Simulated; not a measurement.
# The cost of calculations on C2H2S2

C2H2S2 (SMILES S=CC=S) has 6 atoms, and is taken here as neutral and with spin multiplicity 1. A run at the CCSD(T)/def2-TZVP level (148 basis functions) finished in 8.1 s, on 1 thread of an AMD EPYC 9R45 (Zen 5). Every run below took under ten seconds.

Neighbour distances: C–S 1.63 Å, C–C 1.46 Å, C–H 1.10 Å. Single points, run with an electronic-structure code. Each run used 1 thread of an AMD EPYC 9R45 (Zen 5).

| Method | Basis | Energy (hartree) | Correlation energy (hartree) | HOMO–LUMO gap (eV) | Wall time | Notes |
| --- | --- | --- | --- | --- | --- | --- |
| PBE0 | def2-TZVPD (184 functions) | −873.42584 | – | 2.93 | 3.3 s | also forces |
| CCSD(T) | def2-TZVP (148 functions) | −872.67513 | −0.71964 | – | 8.1 s | 12 frozen orbitals |

No cost ratio is given, since the runs differ in settings.

Another geometry was used too. Neighbour distances: C–S 1.64 Å, C–C 1.41 Å, C–H 1.09 Å. Single point, run with an electronic-structure code. Settings: def2-SVP (74 functions); no search from other starts. r²SCAN-D4 took 0.68 s on 1 thread of an AMD EPYC 9R45 (Zen 5). Result: energy −873.33934 hartree.

The CCSD(T)/def2-TZVP run was launched with `dft run input.yaml --threads 1 --pin off --max-ram 2610MiB --events-out events.jsonl --progress --plain --runs-dir runs`.

Each time is the wall time of a single run on a shared host, where other jobs can slow it. The times of the program are those of a development build of December 2026. Unless noted, its times include a search for a lower state from other starts. The results hold for the settings shown, and need not be converged.
